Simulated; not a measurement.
Timings for AlSiH4S: PBE, CCSD(T) and more

AlSiH4S has 7 atoms, and is taken here with a charge of −1 and with spin multiplicity 1. A run at the CCSD(T)/def2-TZVPPD level (215 basis functions) needed 22 s, on 2 threads of an Intel Xeon 6975P-C (Granite Rapids). Every run below took under a minute.

Neighbour distances include: Si–S 2.22 Å, Al–Si 2.56 Å, S–H 1.34 Å, Si–H 1.51 Å. Single points, computed with an electronic-structure code. Settings: def2-TZVPPD (215 functions). Each one ran with 2 threads of an Intel Xeon 6975P-C (Granite Rapids).

Method     Energy (hartree)  Correlation energy (hartree)  HOMO–LUMO gap (eV)  Wall time  Notes
PBE-D4     −932.12343        –                             –                   1.5 s
r²SCAN-D4  −932.49339        –                             –                   2.6 s
B3LYP-D4   −932.65724        –                             –                   2.1 s
PBE0-D4    −932.20621        –                             3.03                2.0 s
ωB97M-V    −932.50560        –                             –                   6.0 s
CCSD(T)    −931.21826        −0.47095                      –                   22 s       15 frozen orbitals

On like hardware and at like settings, r²SCAN-D4 took about 1.7 times as long as PBE-D4, ωB97M-V about 4.0 times and CCSD(T) about 14 times.

The CCSD(T) run was launched with:
    dft run in.yaml --threads 2 --pin off --events-out ev --progress --plain --max-ram 4352MiB

Each time is the wall time of a single run on a host shared with other jobs, which makes it rough. The program was a development build of December 2026, and later builds may differ in speed. Unless noted, its times include a search for a lower state from other starts. Results belong to these settings; their convergence is not shown here.
